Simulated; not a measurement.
# What HF and r²SCAN cost for C4H9F2In

C4H9F2In (SMILES CC[CH](C)[In]([F])[F]) has 16 atoms, and is taken here as neutral and with spin multiplicity 1. A run at the r²SCAN-D4/def2-SVP level (155 basis functions) finished in 4.8 s, on 2 threads of an Arm Neoverse V2. Every run below took under ten seconds.

Neighbour distances: In–F 2.02 to 2.03 Å, In–C 2.34 Å, C–C 1.50 to 1.52 Å, C–H 1.09 to 1.10 Å. Single points, computed with an electronic-structure code. Hardware for each run: 2 threads of an Arm Neoverse V2.
- r²SCAN-D4 (def2-SVP, 155 functions; no search from other starts; core potential): 4.8 s; energy −547.32067 hartree, HOMO–LUMO gap 4.07 eV
- HF (STO-3G, 66 functions): 0.87 s; energy −6033.81209 hartree

No cost ratio is given, since the runs differ in settings.

The r²SCAN-D4/def2-SVP run was launched with `dft run input.yaml --threads 2 --pin off --max-ram 6090MiB --events-out events.jsonl --progress --plain --runs-dir runs`.

Times are wall-clock times, each measured once on a shared host, where other jobs can slow it. The program was a development build of December 2026, and later builds may differ in speed. Unless noted, its times include a search for a lower state from other starts. The results hold for the settings shown, and need not be converged.
